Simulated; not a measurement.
# What r²SCAN and PBE0 cost for C3H3BrN2O

C3H3BrN2O (SMILES Nc1ocnc1Br) has 10 atoms, and is taken here as neutral and with spin multiplicity 3, which need not be its ground state. A run at the PBE0/def2-SVPD level (188 basis functions) took 18 s, on 4 threads of an Arm Neoverse V1.

Neighbour distances include: C–Br 1.88 Å, C–O 1.36 to 1.37 Å, C–N 1.29 to 1.38 Å, C–C 1.37 Å. Single point, computed with an electronic-structure code. Settings: def2-SVPD (188 functions); unrestricted. PBE0 took 18 s on 4 threads of an Arm Neoverse V1. Result: energy −2873.70781 hartree.

Another geometry was used too. Neighbour distances include: C–Br 1.87 Å, C–O 1.35 to 1.36 Å, C–N 1.29 to 1.36 Å, C–C 1.37 Å. Single point, computed with an electronic-structure code. Settings: def2-SVP (131 functions); unrestricted; no search from other starts. r²SCAN-D4 took 4.8 s on 4 threads of an Arm Neoverse V1. Result: energy −2874.14649 hartree.

The PBE0/def2-SVPD run was launched with `dft run input.yaml --threads 4 --pin off --max-ram 7830MiB --events-out events.jsonl --progress --plain --runs-dir runs`.

Each time is the wall time of a single run on a host shared with other jobs, which makes it rough. The program was a development build of December 2026, and later builds may differ in speed. Unless noted, its times include a search for a lower state from other starts. The results hold for the settings shown, and need not be converged.
